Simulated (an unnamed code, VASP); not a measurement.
HfGe15S32 at 2 levels of theory: results, times and hardware

The system is a slab of composition HfGe15S32. A run at the HSE06 level (48 atoms, 1×1×1 k mesh) took 12 min in the unnamed code, on 7 threads of an Arm Neoverse V2.

Cell: 48 atoms, edges of 13.580, 13.580 and 18.000 Å, angles of 90°, 90° and 120°. Single point with forces, populations and analysis of states, computed with the unnamed code. Settings: plane waves to 420 eV with PAW; a 1×1×1 k mesh; no spin polarisation. HSE06 took 12 min on 7 threads of an Arm Neoverse V2. Result: gap 1.50 eV, largest force 0.286 eV/Å.

The cell is the same as above. Single point with forces and stress, computed with VASP 6.6.1. Settings: plane waves to 410 eV with PAW (Ge_d, Hf_pv, S); a 1×1×1 k mesh; no spin polarisation. PBEsol result: gap 0.63 eV, largest force 0.032 eV/Å.

The HSE06 run was launched with:
    dft run in.yaml --threads 7 --pin off --max-ram 13300MiB --runs-dir r --events-out ev --progress --plain

Each time is the wall time of a single run on a host shared with other jobs, which makes it rough. The times of the unnamed code are those of a development build of December 2026. Gaps lie between the cell's highest filled and lowest empty level on the k mesh. Results belong to these settings; their convergence is not shown here.
